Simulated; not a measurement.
# The cost of calculations on CH3AlF2O

CH3AlF2O (SMILES O[C](F)(F)[AlH2]) has 8 atoms, and is taken here as neutral and with spin multiplicity 1. A run at the CCSD(T)/def2-TZVPP level (208 basis functions) finished in 2.5 min, on 2 threads of an Arm Neoverse V1. Every run below took under five minutes.

Neighbour distances include: Al–C 2.02 Å, C–F 1.38 Å, C–O 1.36 Å, Al–H 1.58 Å. Single points, computed with an electronic-structure code. Each run used 2 threads of an Arm Neoverse V1.

| Method | Basis | Energy (hartree) | Correlation energy (hartree) | HOMO–LUMO gap (eV) | Dipole (D) | Wall time | Notes |
| --- | --- | --- | --- | --- | --- | --- | --- |
| LDA | def2-TZVPP (208 functions) | −554.16331 | – | 4.24 | – | 1.6 s |  |
| BLYP-D4 | def2-TZVPP (208 functions) | −557.35239 | – | 4.38 | – | 2.7 s |  |
| B97M-V | def2-TZVPP (208 functions) | −557.22731 | – | 4.85 | – | 11 s |  |
| r²SCAN-D4 | def2-TZVPP (208 functions) | −557.21070 | – | 5.00 | 0.76 | 6.5 s | also forces |
| HSE06-D4 | def2-TZVPP (208 functions) | −556.93106 | – | 5.82 | – | 4.1 s |  |
| PBE0-D4 | def2-TZVPP (208 functions) | −556.95071 | – | 6.60 | – | 3.8 s |  |
| r²SCANh-D4 | def2-TZVPP (208 functions) | −557.19050 | – | 5.80 | – | 6.5 s |  |
| PBE-QIDH | def2-TZVPP (208 functions) | −556.81693 | – | – | – | 7.0 s | 9 frozen orbitals |
| MP2 | def2-QZVPP (388 functions) | −556.48304 | −1.06016 | – | – | 23 s | 9 frozen orbitals |
| RPA@PBE | def2-TZVPP (208 functions) | −556.85596 | −1.52202 | – | – | 6.5 s | 9 frozen orbitals |
| CCSD(T) | def2-TZVPP (208 functions) | −556.43115 | −1.02908 | – | – | 2.5 min | 9 frozen orbitals |

At the same numerical settings on the same kind of machine, PBE-QIDH/def2-TZVPP took about 4.5 times as long as LDA/def2-TZVPP, RPA@PBE/def2-TZVPP about 4.2 times and CCSD(T)/def2-TZVPP about 95 times. No ratio to LDA/def2-TZVPP is drawn for r²SCAN-D4/def2-TZVPP or MP2/def2-QZVPP, since the runs differ in settings.

The CCSD(T)/def2-TZVPP run was launched with `dft run in.yaml --threads 2 --pin off --events-out ev --progress --plain --max-ram 4352MiB`.

Each time is the wall time of a single run on a shared host, where other jobs can slow it. The times of the program are those of a development build of December 2026. Unless noted, its times include a search for a lower state from other starts. Results belong to these settings; their convergence is not shown here.
